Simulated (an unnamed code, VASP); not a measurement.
# MnSn at 7 levels of theory: results, times and hardware

The system is a crystal of composition MnSn. A run at the B3LYP level (2 atoms, 4×4×4 k mesh) took 65 s in the unnamed code, on 2 threads of an Arm Neoverse V1.

Cell: 2 atoms, space group Pm-3m, edges of 3.434 Å, angles of 90°, 20.25 Å³ per atom. Single points with forces and stress, run with the unnamed code. Settings: spin-polarised.

| Method | Basis | k mesh | Gap (eV) | Pressure (GPa) | Net moment (μB) | Wall time | Hardware | Notes |
| --- | --- | --- | --- | --- | --- | --- | --- | --- |
| LDA | PAW, 420 eV | 8×8×8 | none | −10.2 | 3.58 | 4.3 s | 1 thread, Intel Xeon at 2.3 GHz |  |
| PBEsol | PAW, 420 eV | 8×8×8 | none | −7.1 | 3.60 | 3.9 s | 1 thread, Intel Xeon at 2.3 GHz |  |
| r²SCAN | PAW, 500 eV | 12×12×12 | none | 0.2 | 4.04 | 30 s | 1 thread, Intel Xeon Platinum 8488C (Sapphire Rapids) | also populations |
| HF | PAW, 420 eV | 4×4×4 | none | 21.3 | 4.84 | 1.8 min | 2 threads, Intel Xeon at 2.5 GHz (Skylake/Cascade Lake) |  |
| B3LYP | PAW, 420 eV | 4×4×4 | none | 4.7 | 4.19 | 65 s | 2 threads, Arm Neoverse V1 |  |
| HSE06 | PAW, 420 eV | 6×6×6 | none | 5.5 | 4.35 | 61 s | 1 × NVIDIA H100 + 2 threads, AMD EPYC 7R13 (Zen 3) |  |
| PBE0 | PAW, 420 eV | 4×4×4 | none | 5.9 | 4.38 | 38 s | 2 threads, Arm Neoverse V1 |  |

No ratio to LDA is drawn for the higher levels, since the runs differ in hardware and settings.

The starting cell is the same as above. Relaxations of cell and atoms, computed with VASP 6.6.1. Further output: populations. Settings: plane waves to 500 eV with PAW (Mn_pv, Sn_d); spin-polarised.

| Method | k mesh | Relaxed volume (Å³/atom) | Gap (eV) | Net moment (μB) |
| --- | --- | --- | --- | --- |
| PBEsol | 8×8×8 | 16.36 | none | 2.41 |
| HF | 4×4×4 | 26.83 | none | 4.41 |
| HSE06 | 4×4×4 | 22.47 | none | 4.97 |

The B3LYP run was launched with `dft run input.yaml --threads 2 --pin off --max-ram 5632MiB --backend cpu --events-out ev --progress --plain --runs-dir out`.

Each time is the wall time of a single run on a shared host, where other jobs can slow it. Other jobs may have used the GPU too. The unnamed code was a development build of December 2026, and later builds may differ in speed. With spin, its times can include a search for a lower state. The 4×4×4 mesh is coarse, and a denser one would cost more. Some runs may not have reached the lowest state. The results hold for the settings shown, and need not be converged.
